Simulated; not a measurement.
# C2H6FNSi at 11 levels of theory: results, times and hardware

C2H6FNSi (SMILES NC1(F)C[SiH2]1) has 11 atoms, and is taken here as neutral and with spin multiplicity 1. A run at the CCSD(T)/def2-TZVPP level (250 basis functions) took 2.2 min, on 4 threads of an Arm Neoverse V2. Every run below took under five minutes.

Neighbour distances include: Si–C 1.86 to 1.87 Å, C–F 1.40 Å, C–N 1.40 Å, C–C 1.52 Å. Single points, run with an electronic-structure code. Hardware for each run: 4 threads of an Arm Neoverse V2.

| Method | Basis | Energy (hartree) | Correlation energy (hartree) | HOMO–LUMO gap (eV) | Dipole (D) | Wall time | Notes |
| --- | --- | --- | --- | --- | --- | --- | --- |
| LDA | def2-TZVPP (250 functions) | −520.99373 | – | 4.89 | – | 1.1 s |  |
| BLYP-D4 | def2-TZVPP (250 functions) | −523.91632 | – | 4.90 | – | 1.6 s |  |
| B97M-V | def2-TZVPP (250 functions) | −523.85204 | – | 5.37 | – | 7.5 s |  |
| r²SCAN-D4 | def2-TZVPP (250 functions) | −523.82603 | – | 5.44 | 1.10 | 4.2 s | also forces |
| CAM-B3LYP-D4 | def2-TZVPP (250 functions) | −523.89013 | – | 9.22 | – | 2.9 s |  |
| HSE06-D4 | def2-TZVPP (250 functions) | −523.58234 | – | 6.17 | – | 2.7 s |  |
| PBE0-D4 | def2-TZVPP (250 functions) | −523.60098 | – | 6.94 | – | 2.3 s |  |
| PBE-QIDH | def2-TZVPP (250 functions) | −523.47448 | – | – | – | 4.7 s | 9 frozen orbitals |
| MP2 | def2-QZVPP (478 functions) | −523.10593 | −0.98839 | – | – | 19 s | 9 frozen orbitals |
| RPA@PBE | def2-TZVPP (250 functions) | −523.52305 | −1.48604 | – | – | 4.6 s | 9 frozen orbitals |
| CCSD(T) | def2-TZVPP (250 functions) | −523.09013 | −0.99208 | – | – | 2.2 min | 9 frozen orbitals |

With matching settings and hardware, PBE-QIDH/def2-TZVPP took about 4.4 times as long as LDA/def2-TZVPP, RPA@PBE/def2-TZVPP about 4.4 times and CCSD(T)/def2-TZVPP about 120 times. No ratio to LDA/def2-TZVPP is drawn for r²SCAN-D4/def2-TZVPP or MP2/def2-QZVPP, since the runs differ in settings.

The CCSD(T)/def2-TZVPP run was launched with `dft run in.yaml --threads 4 --pin off --events-out ev --progress --plain --max-ram 10444MiB`.

Each time is the wall time of a single run on a shared host, where other jobs can slow it. The program was a development build of December 2026, and later builds may differ in speed. Unless noted, its times include a search for a lower state from other starts. The results hold for the settings shown, and need not be converged.
